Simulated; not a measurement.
# C4H8OSe at 2 levels of theory: results, times and hardware

C4H8OSe (SMILES C=C(C[SeH])OC) has 14 atoms, and is taken here as neutral and with spin multiplicity 1. A run at the r²SCAN-D4/def2-SVP level (142 basis functions) finished in 1.8 s, on 4 threads of an Arm Neoverse V1. Every run below took under ten seconds.

Neighbour distances include: C–Se 1.98 Å, C–O 1.37 to 1.41 Å, C–C 1.33 to 1.49 Å, Se–H 1.44 Å. Single points, run with an electronic-structure code. Hardware for each run: 4 threads of an Arm Neoverse V1.

| Method | Basis | Energy (hartree) | Wall time | Notes |
| --- | --- | --- | --- | --- |
| r²SCAN-D4 | def2-SVP (142 functions) | −2633.37435 | 1.8 s | no search from other starts |
| HF | STO-3G (51 functions) | −2601.63098 | 0.20 s |  |

No ratio is drawn from the two times, since the runs differ in settings.

The r²SCAN-D4/def2-SVP run was launched with `dft run input.yaml --threads 4 --pin off --max-ram 7830MiB --events-out events.jsonl --progress --plain --runs-dir runs`.

Each time is the wall time of a single run on a shared host, where other jobs can slow it. The times of the program are those of a development build of December 2026. Unless noted, its times include a search for a lower state from other starts. Results belong to these settings; their convergence is not shown here.
